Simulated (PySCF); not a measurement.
# The cost of calculations on C4H10O3S

C4H10O3S (SMILES CCCOS(C)(=O)=O) has 18 atoms, and is taken here as neutral and with spin multiplicity 1. An NMR calculation at the PBE0/6-31G level (96 basis functions) finished in 17 s in PySCF, on 1 thread of an Arm Neoverse V2. Every run below took under a minute.

Neighbour distances include: S–O 1.43 to 1.61 Å, C–S 1.80 Å, C–O 1.42 Å, C–C 1.52 to 1.53 Å. NMR calculations, computed with PySCF 2.14.0 (with in-house routines). Settings: density fitting. Hardware for each run: 1 thread of an Arm Neoverse V2.

| Method | Basis | Mean C shielding (ppm) | Mean H shielding (ppm) | HOMO–LUMO gap (eV) | Wall time | Notes |
| --- | --- | --- | --- | --- | --- | --- |
| revPBE | def2-SVP (166 functions) | 155.2 | 29.45 | 7.55 | 21 s | continuum solvent, methanol; also field gradients |
| PBE0 | 6-31G (96 functions) | 164.3 | 30.53 | 9.42 | 17 s | also fields on a grid |

No ratio is drawn from the two times, since the runs differ in settings.

Times are wall-clock times, each measured once on a shared host, where other jobs can slow it. The results hold for the settings shown, and need not be converged.
